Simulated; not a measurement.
# How long does r²SCAN take for AlSi2NH8O2?

AlSi2NH8O2 (SMILES N[SiH]([O][AlH2])O[SiH3]) has 14 atoms, and is taken here as neutral and with spin multiplicity 1. A run at the r²SCAN-D4/def2-SVP level (136 basis functions) took 3.9 s, on 2 threads of an Arm Neoverse V1. Every run below took under ten seconds.

Neighbour distances include: Si–O 1.61 to 1.64 Å, Al–O 1.67 Å, Si–N 1.71 Å, Si–H 1.46 to 1.51 Å. Single points, run with an electronic-structure code. Each one ran with 2 threads of an Arm Neoverse V1.
- r²SCAN-D4 (def2-SVP, 136 functions; no search from other starts): 3.9 s; energy −1031.01485 hartree, HOMO–LUMO gap 5.17 eV
- HF (STO-3G, 50 functions): 0.36 s; energy −1016.42616 hartree

No cost ratio is given, since the runs differ in settings.

The r²SCAN-D4/def2-SVP run was launched with `dft run input.yaml --threads 2 --pin off --max-ram 6090MiB --events-out events.jsonl --progress --plain --runs-dir runs`.

Each time is the wall time of a single run on a host shared with other jobs, which makes it rough. The times of the program are those of a development build of December 2026. Unless noted, its times include a search for a lower state from other starts. The results hold for the settings shown, and need not be converged.
